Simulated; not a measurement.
# C9H14ClN at 2 levels of theory: results, times and hardware

C9H14ClN has 25 atoms, and is taken here as neutral and with spin multiplicity 3, which need not be its ground state. A run at the PBE0-D4/def2-TZVP level (431 basis functions) needed 77 s, on 4 threads of an Arm Neoverse V1.

Neighbour distances: C–Cl 2.15 Å, C–N 1.37 to 1.47 Å, C–C 1.37 to 1.53 Å, C–H 1.10 to 1.11 Å. Single points, computed with an electronic-structure code. Settings: def2-TZVP (431 functions); unrestricted; no search from other starts. Each run used 4 threads of an Arm Neoverse V1.
- PBE-D4 (started from an earlier run): 18 s; energy −865.68212 hartree
- PBE0-D4: 77 s; energy −865.75944 hartree

No ratio is drawn from the two times, since the runs differ in settings.

The PBE0-D4 run was launched with `dft run in.yaml --threads 4 --pin off --events-out ev --progress --plain --max-ram 6963MiB`.

Times are wall-clock times, each measured once on a shared host, where other jobs can slow it. The program was a development build of December 2026, and later builds may differ in speed. The results hold for the settings shown, and need not be converged.
